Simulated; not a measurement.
# C2H4OSi: results and run times by method

C2H4OSi has 8 atoms, and is taken here as neutral and with spin multiplicity 1. A run at the CCSD(T)/def2-TZVPP level (191 basis functions) finished in 1.7 min, on 2 threads of an Arm Neoverse N1. Every run below took under five minutes.

Neighbour distances include: Si–C 1.72 to 1.88 Å, C–O 1.30 Å, Si–H 1.48 Å, O–H 0.98 Å. Single points, computed with an electronic-structure code. Settings: def2-TZVPP (191 functions). Hardware for each run: 2 threads of an Arm Neoverse N1.

| Method | Energy (hartree) | Correlation energy (hartree) | HOMO–LUMO gap (eV) | Wall time | Notes |
| --- | --- | --- | --- | --- | --- |
| PBE-D4 | −442.91558 | – | – | 3.9 s |  |
| r²SCAN-D4 | −443.12605 | – | – | 8.0 s |  |
| B3LYP-D4 | −443.27252 | – | – | 4.7 s |  |
| PBE0-D4 | −442.93858 | – | 3.30 | 4.8 s |  |
| ωB97M-V | −443.15659 | – | – | 16 s |  |
| CCSD(T) | −442.48702 | −0.72999 | – | 1.7 min | 8 frozen orbitals |

At the same numerical settings on the same kind of machine, r²SCAN-D4 took about 2.0 times as long as PBE-D4, ωB97M-V about 4.0 times and CCSD(T) about 26 times.

The CCSD(T) run was launched with `dft run in.yaml --threads 2 --pin off --events-out ev --progress --plain --max-ram 4352MiB`.

Times are wall-clock times, each measured once on a host shared with other jobs, which makes it rough. The program was a development build of December 2026, and later builds may differ in speed. Unless noted, its times include a search for a lower state from other starts. The results hold for the settings shown, and need not be converged.
